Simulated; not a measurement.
# The cost of calculations on GaBGeH3Cl

GaBGeH3Cl has 7 atoms, and is taken here as neutral and with spin multiplicity 1. A run at the r²SCAN-D4/def2-SVP level (111 basis functions) finished in 2.9 s, on 2 threads of an Intel Xeon Platinum 8259CL (Cascade Lake). Every run below took under ten seconds.

Neighbour distances include: Ge–Cl 2.59 Å, Ga–Cl 2.33 Å, B–Ge 2.10 Å, B–Cl 2.03 Å. Single points, computed with an electronic-structure code. Hardware for each run: 2 threads of an Intel Xeon Platinum 8259CL (Cascade Lake).

| Method | Basis | Energy (hartree) | HOMO–LUMO gap (eV) | Wall time | Notes |
| --- | --- | --- | --- | --- | --- |
| r²SCAN-D4 | def2-SVP (111 functions) | −4487.96269 | 2.27 | 2.9 s | no search from other starts |
| HF | STO-3G (53 functions) | −4433.22263 | – | 2.9 s |  |

No ratio is drawn from the two times, since the runs differ in settings.

The r²SCAN-D4/def2-SVP run was launched with `dft run input.yaml --threads 2 --pin off --max-ram 4350MiB --events-out events.jsonl --progress --plain --runs-dir runs`.

Times are wall-clock times, each measured once on a host shared with other jobs, which makes it rough. The times of the program are those of a development build of December 2026. Unless noted, its times include a search for a lower state from other starts. Results belong to these settings; their convergence is not shown here.
